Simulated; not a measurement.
What HF and r²SCAN cost for Si3HOF

Si3HOF (SMILES O=[SiH][Si](F)=[Si]) has 6 atoms, and is taken here as neutral and with spin multiplicity 1. A run at the r²SCAN-D4/def2-SVP level (87 basis functions) needed 1.9 s, on 1 thread of an Intel Xeon 6975P-C (Granite Rapids). Every run below took under ten seconds.

Neighbour distances: Si–Si 2.20 to 2.28 Å, Si–F 1.68 Å, Si–O 1.52 Å, Si–H 1.48 Å. Single points, run with an electronic-structure code. Each run used 1 thread of an Intel Xeon 6975P-C (Granite Rapids).

Method     Basis                    Energy (hartree)  HOMO–LUMO gap (eV)  Wall time  Notes
r²SCAN-D4  def2-SVP (87 functions)  −1043.50691       0.83                1.9 s      no search from other starts
HF         STO-3G (38 functions)    −1029.04635       –                   0.28 s

No cost ratio is given, since the runs differ in settings.

The r²SCAN-D4/def2-SVP run was launched with:
    dft run input.yaml --threads 1 --pin off --max-ram 2610MiB --events-out events.jsonl --progress --plain --runs-dir runs

Each time is the wall time of a single run on a host shared with other jobs, which makes it rough. The times of the program are those of a development build of December 2026. Unless noted, its times include a search for a lower state from other starts. Results belong to these settings; their convergence is not shown here.
